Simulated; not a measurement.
# What PBE and HSE06 cost for Ga15PN16

The system is a supercell of composition Ga15PN16 with a charge of +2 per cell. A run at the HSE06 level (32 atoms, 1×1×1 shifted k mesh) finished in 61 s, on 8 threads of an Arm Neoverse V1, building on an earlier run. Every run below took under five minutes.

Cell: 32 atoms, edges of 6.437, 6.437 and 10.487 Å, angles of 90°, 90° and 120°, 11.76 Å³ per atom. Single points with forces, computed with an electronic-structure code. Settings: a 1×1×1 shifted k mesh; no spin polarisation. Each one ran with 8 threads of an Arm Neoverse V1.
- PBE (plane waves to 550 eV with PAW (an earlier set)): 8.9 s; gap 3.93 eV, largest force 0.022 eV/Å
- r²SCAN (plane waves to 500 eV with PAW (an earlier set)): 11 s; gap 4.35 eV, largest force 0.117 eV/Å
- HSE06 (plane waves to 420 eV with PAW (an earlier set); started from an earlier run; also populations and analysis of states): 61 s; gap 5.38 eV, largest force 0.238 eV/Å

No ratio to PBE is drawn for r²SCAN or HSE06, since the runs differ in settings. At one k point in this cell, the results of HSE06 may be off.

The HSE06 run was launched with `dft run input.yaml --threads 8 --pin off --max-ram 19783MiB --backend cpu --events-out ev --progress --plain --runs-dir out`.

Times are wall-clock times, each measured once on a host shared with other jobs, which makes it rough. The program was a development build of December 2026, and later builds may differ in speed. Gaps lie between the cell's highest filled and lowest empty level on the k mesh. The 1×1×1 mesh is coarse, and a denser one would cost more. The results hold for the settings shown, and need not be converged.
